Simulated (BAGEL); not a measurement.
# C3H4FO: results and run times by method

C3H4FO has 9 atoms, and is taken here with a charge of +1 and with spin multiplicity 1. A run at the B3LYP/cc-pVDZ level (90 basis functions) needed 11 s in BAGEL, on 1 thread of an Intel Xeon Platinum 8581C (Emerald Rapids). Every run below took under a minute.

Neighbour distances: C–F 1.34 Å, C–O 1.20 Å, C–C 1.46 to 1.53 Å, C–H 1.08 to 1.10 Å. Single points, run with BAGEL 1.2.2. Settings: cc-pVDZ (90 functions); density fitting with qzvpp-jkfit. Each run used 1 thread of an Intel Xeon Platinum 8581C (Emerald Rapids).

| Method | Energy (hartree) | HOMO–LUMO gap (eV) | Wall time |
| --- | --- | --- | --- |
| HF | −289.87820 | 11.25 | 1.8 s |
| B3LYP | −291.41835 | 3.25 | 11 s |
| PBE0 | −291.10461 | 3.67 | 11 s |

No ratio to HF is drawn for B3LYP or PBE0, because of a very short run.

The B3LYP run was launched with `BAGEL_NUM_THREADS=1 BAGEL calc.json > calc.out`.

Each time is the wall time of a single run on a shared host, where other jobs can slow it. The results hold for the settings shown, and need not be converged.
